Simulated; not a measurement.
# The cost of calculations on BaCu2O2

The system is a crystal of composition BaCu2O2. A relaxation of cell and atoms at the r²SCAN level (10 atoms, 8×8×8 k mesh) needed 6.6 min, on 1 thread of an Arm Neoverse V2. Every run below took under ten minutes.

Starting cell: 10 atoms, space group I4_1/amd, edges of 6.493 Å, angles of 126.9°, 126.9° and 78.4°, 16.94 Å³ per atom. Relaxation of cell and atoms, computed with an electronic-structure code. Settings: plane waves to 500 eV with PAW; an 8×8×8 k mesh; no spin polarisation. r²SCAN took 6.6 min on 1 thread of an Arm Neoverse V2. Result: relaxed volume 16.47 Å³/atom, gap 1.57 eV.

Starting cell: 10 atoms, space group I4_1/amd, edges of 6.486 Å, angles of 127.5°, 127.5° and 77.5°, 16.66 Å³ per atom. Relaxation of cell and atoms, run with an electronic-structure code. Settings: plane waves to 420 eV with PAW; a 4×4×4 k mesh; no spin polarisation. PBE took 62 s on 1 thread of an Arm Neoverse V2. Result: relaxed volume 16.94 Å³/atom, gap 1.38 eV.

The r²SCAN run was launched with `dft run input.yaml --threads 1 --pin off --max-ram 2560MiB --backend cpu --events-out ev --progress --plain --runs-dir out`.

Each time is the wall time of a single run on a shared host, where other jobs can slow it. The times of the program are those of a development build of December 2026. Gaps are read on the k mesh, which can miss the band edges. The results hold for the settings shown, and need not be converged.
